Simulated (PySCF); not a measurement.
The cost of calculations on C3H10B2OS

C3H10B2OS (SMILES COBCBSC) has 17 atoms, and is taken here as neutral and with spin multiplicity 1. A TDDFT calculation at the PBE0/def2-SVPD level (230 basis functions) finished in 59 s in PySCF, on 1 thread of an Arm Neoverse N1.

Neighbour distances include: C–S 1.83 Å, B–S 1.76 Å, C–O 1.41 Å, B–O 1.33 Å. TDDFT calculations with polarisability, run with PySCF 2.14.0 (with in-house routines). Settings: density fitting.

Method  Basis                      Lowest singlet excitation (eV)  HOMO–LUMO gap (eV)  Wall time  Hardware                   Notes
LDA     6-31G (87 functions)       5.05                            4.47                18 s       1 thread, Arm Neoverse V1  6 singlets; also fields on a grid
PBE0    def2-SVPD (230 functions)  5.53                            6.43                59 s       1 thread, Arm Neoverse N1  6 singlets and 2 triplets

No cost ratio is given, since the runs differ in hardware and settings.

Times are wall-clock times, each measured once on a host shared with other jobs, which makes it rough. The results hold for the settings shown, and need not be converged.
